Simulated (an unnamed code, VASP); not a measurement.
# Be9: results and run times by method

The system is a slab of composition Be9. A relaxation of the atoms at the r²SCAN level (9 atoms, 15×15×1 k mesh) finished in 20 s in the unnamed code, on 1 thread of an AMD EPYC 9R45 (Zen 5).

Starting cell: 9 atoms, edges of 2.300, 2.300 and 29.404 Å, angles of 90°, 90° and 120°. Relaxation of the atoms, run with VASP 6.6.1. Further output: populations. Settings: plane waves to 520 eV with PAW (Be); a 13×13×1 k mesh; spin-polarised; LDA. Result: no gap.

Another structure of this composition, at the start: 9 atoms, edges of 2.264, 2.264 and 29.253 Å, angles of 90°, 90° and 120°. Relaxation of the atoms, computed with the unnamed code. Further output: fields on a grid. Settings: plane waves to 500 eV with PAW; a 15×15×1 k mesh; no spin polarisation. r²SCAN took 20 s on 1 thread of an AMD EPYC 9R45 (Zen 5). Result: no gap.

The r²SCAN run was launched with `dft run input.yaml --threads 1 --pin off --max-ram 3072MiB --backend cpu --events-out ev --progress --plain --runs-dir out`.

Each time is the wall time of a single run on a host shared with other jobs, which makes it rough. The times of the unnamed code are those of a development build of December 2026. Results belong to these settings; their convergence is not shown here.
